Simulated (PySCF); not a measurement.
# C3H8AlNO at 2 levels of theory: results, times and hardware

C3H8AlNO (SMILES CC#[N+][AlH2-][O]C) has 14 atoms, and is taken here as neutral and with spin multiplicity 1. A TDDFT calculation at the PBE0/def2-SVPD level (191 basis functions) took 17 s in PySCF, on 1 thread of an Arm Neoverse V2. Every run below took under a minute.

Neighbour distances include: Al–O 1.66 Å, Al–N 2.03 Å, C–O 1.39 Å, C–N 1.15 Å. TDDFT calculations with polarisability, computed with PySCF 2.14.0 (with in-house routines). Settings: def2-SVPD (191 functions); density fitting. Each one ran with 1 thread of an Arm Neoverse V2.

| Method | Lowest singlet excitation (eV) | HOMO–LUMO gap (eV) | Wall time | Notes |
| --- | --- | --- | --- | --- |
| B97-D | 3.27 | 3.24 | 20 s | 6 singlets; Tamm–Dancoff |
| PBE0 | 4.50 | 5.55 | 17 s | 6 singlets and 2 triplets |

No ratio is drawn from the two times, since the runs differ in settings.

Each time is the wall time of a single run on a shared host, where other jobs can slow it. The results hold for the settings shown, and need not be converged.
